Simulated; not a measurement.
# What PBE and CCSD(T) cost for C2H5Si

C2H5Si has 8 atoms, and is taken here with a charge of −1 and with spin multiplicity 1. A run at the CCSD(T)/def2-TZVP level (129 basis functions) needed 13 s, on 1 thread of an Intel Xeon Platinum 8259CL (Cascade Lake). Every run below took under a minute.

Neighbour distances: Si–C 1.92 Å, C–C 1.35 Å, Si–H 1.55 Å, C–H 1.10 to 1.11 Å. Single points, computed with an electronic-structure code. Settings: def2-TZVP (129 functions). Hardware for each run: 1 thread of an Intel Xeon Platinum 8259CL (Cascade Lake).

| Method | Energy (hartree) | Correlation energy (hartree) | Wall time | Notes |
| --- | --- | --- | --- | --- |
| PBE | −368.44996 | – | 2.2 s |  |
| SVWN5 | −366.80226 | – | 1.4 s |  |
| r²SCAN | −368.63198 | – | 3.6 s |  |
| HF | −367.55165 | – | 1.1 s |  |
| B3LYP | −368.74204 | – | 2.7 s |  |
| PBE0-D4 | −368.49172 | – | 2.7 s |  |
| ωB97M-V | −368.64028 | – | 8.7 s |  |
| B2PLYP | −368.50596 | – | 4.8 s | 7 frozen orbitals |
| MP2 | −368.00352 | −0.45186 | 2.3 s | 7 frozen orbitals |
| CCSD(T) | −368.06865 | −0.51699 | 13 s | 7 frozen orbitals |

At the same numerical settings on the same kind of machine, r²SCAN took about 1.6 times as long as PBE, ωB97M-V about 3.9 times and MP2 about as long. No ratio to PBE is drawn for B2PLYP or CCSD(T), since the runs differ in settings. MP2 gives 87 % of the correlation energy of CCSD(T).

The CCSD(T) run was launched with `dft run run.yaml --threads 1 --pin off --max-ram 3480MiB --events-out events.jsonl --progress --plain --runs-dir runs`.

Each time is the wall time of a single run on a host shared with other jobs, which makes it rough. The times of the program are those of a development build of December 2026. Unless noted, its times include a search for a lower state from other starts. Results belong to these settings; their convergence is not shown here.
